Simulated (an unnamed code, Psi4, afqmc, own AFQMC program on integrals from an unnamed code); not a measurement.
# NO: results and run times by method

NO has 2 atoms, and is taken here as neutral and with spin multiplicity 2. A run at the CCSDT(Q)/cc-pVQZ level (110 basis functions) took 27 s in the unnamed code, on one NVIDIA H100 GPU and 2 threads of an AMD EPYC 7R13 (Zen 3).

Neighbour distances: N–O 1.14 Å. Single points, run with the unnamed code.

| Method | Basis | Energy (hartree) | Correlation energy (hartree) | Wall time | Hardware | Notes |
| --- | --- | --- | --- | --- | --- | --- |
| PBE | cc-pVQZ (110 functions) | −129.81990 | – | 6.5 s | 1 × NVIDIA H100 + 2 threads, AMD EPYC 7R13 (Zen 3) | unrestricted |
| B97M-V | cc-pVQZ (110 functions) | −129.91422 | – | 14 s | 1 × NVIDIA H100 + 2 threads, AMD EPYC 7R13 (Zen 3) | unrestricted |
| r²SCAN | cc-pVQZ (110 functions) | −129.88620 | – | 6.0 s | 1 × NVIDIA H100 + 2 threads, AMD EPYC 7R13 (Zen 3) | unrestricted |
| HF | cc-pVQZ (110 functions) | −129.30743 | – | 1.5 s | 1 thread, AMD EPYC 7R13 (Zen 3) | unrestricted |
| B3LYP | cc-pVQZ (110 functions) | −129.95140 | – | 8.0 s | 1 × NVIDIA H100 + 2 threads, AMD EPYC 7R13 (Zen 3) | unrestricted |
| PBE0 | cc-pVQZ (110 functions) | −129.81049 | – | 9.5 s | 1 × NVIDIA H100 + 2 threads, AMD EPYC 7R13 (Zen 3) | unrestricted |
| ωB97M-V | cc-pVQZ (110 functions) | −129.91991 | – | 9.0 s | 1 × NVIDIA H100 + 2 threads, AMD EPYC 7R13 (Zen 3) | unrestricted |
| B2PLYP | cc-pVQZ (110 functions) | −129.87840 | – | 4.3 s | 1 × NVIDIA H100 + 2 threads, AMD EPYC 7R13 (Zen 3) | 2 frozen orbitals; unrestricted |
| RPA@PBE | cc-pVQZ (110 functions) | −129.95137 | −0.66682 | 8.5 s | 1 × NVIDIA H100 + 2 threads, AMD EPYC 7R13 (Zen 3) | 2 frozen orbitals; unrestricted |
| CCSD(T) | cc-pVQZ (110 functions) | −129.75429 | −0.44685 | 4.8 s | 1 × NVIDIA H100 + 2 threads, AMD EPYC 7R13 (Zen 3) | 2 frozen orbitals; unrestricted |
| CCSDT(Q) | cc-pVQZ (110 functions) | −129.75603 | −0.44860 | 27 s | 1 × NVIDIA H100 + 2 threads, AMD EPYC 7R13 (Zen 3) | 2 frozen orbitals; unrestricted |
| CCSDTQ | 6-31G* (30 functions) | −129.58024 | −0.33294 | 30 s | 1 × NVIDIA H100 + 2 threads, AMD EPYC 7R13 (Zen 3) | 2 frozen orbitals; unrestricted |
| full CI | STO-3G (10 functions) | −127.65534 | – | 0.16 s | 1 thread, AMD EPYC 7R13 (Zen 3) | 2 frozen orbitals; restricted open-shell |

No ratio to PBE/cc-pVQZ is drawn for the higher levels, because of different hardware or settings or searches for a lower state. CCSDT(Q)/cc-pVQZ lies 1.74 millihartree below CCSD(T)/cc-pVQZ. A busy host probably lengthened several of these runs.

Neighbour distances at the start: N–O 1.14 Å. Geometry optimisations, computed with the unnamed code. Settings: def2-TZVPP (62 functions); unrestricted. Each one ran with 1 thread of an Intel Xeon Platinum 8375C (Ice Lake).

| Method | Energy (hartree) | Correlation energy (hartree) | Dipole (D) | Wall time | Notes |
| --- | --- | --- | --- | --- | --- |
| PBE-D4 | −129.81641 | – | 0.21 | 3.5 s |  |
| r²SCAN-D4 | −129.88208 | – | 0.16 | 4.5 s |  |
| B3LYP-D4 | −129.94775 | – | 0.13 | 2.6 s |  |
| B2PLYP | −129.86564 | – | – | 10 s | 2 frozen orbitals |
| MP2 | −129.69759 | −0.39309 | – | 5.3 s | 2 frozen orbitals |

No ratio to PBE-D4 is drawn for the higher levels, because of different settings or possibly different numbers of steps.

Neighbour distances: N–O 1.14 Å. The geometry need not be a minimum. Single points, computed with afqmc (an in-house AFQMC program). Settings: unrestricted; 11 correlated electrons; integrals made beforehand.

| Method | Basis | Energy (hartree) | Hardware | Notes |
| --- | --- | --- | --- | --- |
| AFQMC/HF | cc-pVDZ (28 functions) | −129.59232 | 1 thread, Arm Neoverse V1 | phaseless, with the HF trial state; statistical error 2.91 millihartree |
| AFQMC/HF | cc-pVTZ (60 functions) | −129.71584 | 1 × NVIDIA H100 + 2 threads, AMD EPYC 7R13 (Zen 3) | phaseless, with the HF trial state; statistical error 0.98 millihartree |

Neighbour distances: N–O 1.14 Å. Single points, computed with Psi4 1.11. Settings: def2-TZVPPD (77 functions); unrestricted. Each run used 1 thread of an Intel Xeon at 2.5 GHz (Skylake/Cascade Lake).

| Method | Energy (hartree) | Correlation energy (hartree) | Dipole (D) | Notes |
| --- | --- | --- | --- | --- |
| BLYP | −129.93981 | – | 0.23 |  |
| r²SCAN | −129.88240 | – | 0.18 |  |
| HF | −129.30460 | – | 0.21 | also forces |
| ωB97M-V | −129.91691 | – | 0.14 |  |
| B2PLYP | −129.86649 | – | – | 2 frozen orbitals; density fitting for correlation |
| MP2 | −129.69969 | −0.39510 | – | 2 frozen orbitals |
| MP3 | −129.69647 | −0.39187 | – | 2 frozen orbitals |
| CCSD(T) | −129.72327 | −0.41867 | – | 2 frozen orbitals |

MP2 gives 94 % of the correlation energy of CCSD(T).

The CCSDT(Q)/cc-pVQZ run was launched with `dft run in.yaml --threads 2 --pin off --events-out ev --progress --plain --max-ram 49920MiB --backend cuda --devices 0, --max-vram 37GiB`.

Each time is the wall time of a single run on a host shared with other jobs, which makes it rough. Other jobs may have used the GPU too. The unnamed code was a development build of December 2026, and later builds may differ in speed. Unless noted, its times include a search for a lower state from other starts. The results hold for the settings shown, and need not be converged.
